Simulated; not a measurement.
# GePH6OCl: results and run times by method

GePH6OCl has 10 atoms, and is taken here as neutral and with spin multiplicity 1. A geometry optimisation at the PBE0-D4/def2-SVP level (112 basis functions) took 25 s, on 4 threads of an Arm Neoverse V1. Every run below took under a minute.

Neighbour distances at the start include: Ge–P 2.29 Å, Ge–O 1.79 Å, Ge–H 1.53 to 1.54 Å, Cl–H 1.33 Å. No bond of normal length joins GePH5O and HCl, which come within 2.62 Å. Geometry optimisation, computed with an electronic-structure code. Settings: def2-SVP (112 functions). PBE0-D4 took 25 s on 4 threads of an Arm Neoverse V1. Result: energy −2956.21431 hartree, dipole 2.45 D.

Neighbour distances at the start include: Ge–P 2.30 Å, Ge–O 1.80 Å, Ge–H 1.55 to 1.56 Å, Cl–H 1.34 Å. No bond of normal length joins GePH5O and HCl, which come within 2.28 Å. Geometry optimisation, computed with an electronic-structure code. Settings: def2-SVP (112 functions). PBE took 13 s on 2 threads of an Intel Xeon 6975P-C (Granite Rapids). Result: energy −2956.08183 hartree, dipole 2.48 D.

The PBE0-D4 run was launched with `dft run input.yaml --threads 4 --pin off --max-ram 5120MiB --backend cpu --events-out ev --progress --plain --runs-dir out`.

Each time is the wall time of a single run on a shared host, where other jobs can slow it. The program was a development build of December 2026, and later builds may differ in speed. Unless noted, its times include a search for a lower state from other starts. The results hold for the settings shown, and need not be converged.
